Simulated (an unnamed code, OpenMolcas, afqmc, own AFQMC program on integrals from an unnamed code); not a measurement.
# What PBE and CCSD(T) cost for CH3N

CH3N has 5 atoms, and is taken here as neutral and with spin multiplicity 3, which need not be its ground state. A run at the CCSD(T)/def2-QZVPP level (204 basis functions) finished in 24 s in the unnamed code, on 4 threads of an Arm Neoverse V1.

Neighbour distances: C–N 1.36 Å, N–H 1.03 Å, C–H 1.09 Å. Single points, run with the unnamed code. Settings: unrestricted.

| Method | Basis | Energy (hartree) | Correlation energy (hartree) | Wall time | Hardware | Notes |
| --- | --- | --- | --- | --- | --- | --- |
| PBE | cc-pVDZ (43 functions) | −94.40802 | – | 0.73 s | 1 thread, Arm Neoverse V2 |  |
| revPBE | cc-pVDZ (43 functions) | −94.50730 | – | 0.66 s | 1 thread, Arm Neoverse V2 |  |
| r²SCAN | cc-pVDZ (43 functions) | −94.48183 | – | 1.7 s | 1 thread, Arm Neoverse V2 |  |
| HF | cc-pVDZ (43 functions) | −93.97266 | – | 0.18 s | 1 thread, Arm Neoverse V2 |  |
| B3LYP | cc-pVDZ (43 functions) | −94.53345 | – | 0.79 s | 1 thread, Arm Neoverse V2 |  |
| PBE0 | cc-pVDZ (43 functions) | −94.42026 | – | 0.76 s | 1 thread, Arm Neoverse V2 |  |
| ωB97M-V | cc-pVDZ (43 functions) | −94.47897 | – | 3.2 s | 1 thread, Arm Neoverse V2 |  |
| B2PLYP | cc-pVDZ (43 functions) | −94.42715 | – | 0.94 s | 1 thread, Arm Neoverse V2 | 2 frozen orbitals |
| MP2 | cc-pVDZ (43 functions) | −94.22728 | −0.25462 | 0.18 s | 1 thread, Arm Neoverse V2 | 2 frozen orbitals |
| RPA@PBE | cc-pVDZ (43 functions) | −94.40431 | −0.45464 | 0.84 s | 1 thread, Arm Neoverse V2 | 2 frozen orbitals |
| CCSD(T) | cc-pVDZ (43 functions) | −94.26743 | −0.29477 | 1.4 s | 1 thread, Arm Neoverse V2 | 2 frozen orbitals |
| CCSD(T) | def2-TZVPP (104 functions) | −94.36677 | −0.36232 | 2.3 s | 1 × NVIDIA H100 + 1 thread, AMD EPYC 7R13 (Zen 3) | 2 frozen orbitals |
| CCSD(T) | def2-QZVPP (204 functions) | −94.39248 | −0.38347 | 24 s | 4 threads, Arm Neoverse V1 | 2 frozen orbitals |
| CCSDT | STO-3G (13 functions) | −92.87131 | −0.09604 | 0.76 s | 1 thread, Arm Neoverse V2 | 2 frozen orbitals |
| CCSDT(Q) | cc-pVDZ (43 functions) | −94.26870 | −0.29604 | 27 s | 1 thread, Arm Neoverse V2 | 2 frozen orbitals |

No ratio to PBE/cc-pVDZ is drawn for the higher levels, because of different hardware or settings or searches for a lower state. CCSDT(Q)/cc-pVDZ lies 1.27 millihartree below CCSD(T)/cc-pVDZ.

The geometry is the same as above. Single points, run with afqmc (an in-house AFQMC program). Settings: cc-pVDZ (43 functions); unrestricted; 12 correlated electrons; integrals made beforehand.

| Method | Energy (hartree) | Notes |
| --- | --- | --- |
| AFQMC/HF | −94.26978 | phaseless, with the HF trial state; statistical error 2.21 millihartree |
| AFQMC/HF | −94.27029 | phaseless, with the HF trial state; statistical error 0.90 millihartree |

Another geometry was used too. Neighbour distances: C–N 1.26 Å, N–H 1.02 Å, C–H 1.09 to 1.10 Å. Single points, run with OpenMolcas 26.06. Settings: STO-3G (13 functions). Each one ran with 1 thread of an Intel Xeon Platinum 8375C (Ice Lake).

| Method | Energy (hartree) | Dipole (D) | Notes |
| --- | --- | --- | --- |
| PBE | −93.09840 | 1.09 | unrestricted |
| r²SCAN | −93.17848 | 1.10 | unrestricted |
| HF | −92.68205 | 1.06 | unrestricted |
| B3LYP | −93.21970 | 1.10 | unrestricted |
| CCSD(T) | −92.77733 | – | 2 frozen orbitals; restricted open-shell |

Another geometry was used too. Neighbour distances: C–N 1.33 Å, N–H 0.96 Å, C–H 0.99 to 1.22 Å. The geometry need not be a minimum. Single points, run with the unnamed code. Settings: cc-pVDZ (43 functions). Hardware for each run: 1 thread of an Arm Neoverse V2.

| Method | Energy (hartree) | Wall time | Notes |
| --- | --- | --- | --- |
| PBE | −94.38369 | 0.63 s | unrestricted |
| SC-NEVPT2(4,4) | −94.20323 | 0.54 s | frozen core; restricted open-shell |

No cost ratio is given, since the runs differ in settings.

The CCSD(T)/def2-QZVPP run was launched with `dft run in.yaml --threads 4 --pin off --events-out ev --progress --plain --max-ram 9574MiB`.

Times are wall-clock times, each measured once on a host shared with other jobs, which makes it rough. Other jobs may have used the GPU too. The unnamed code was a development build of December 2026, and later builds may differ in speed. Unless noted, its times include a search for a lower state from other starts. The results hold for the settings shown, and need not be converged.
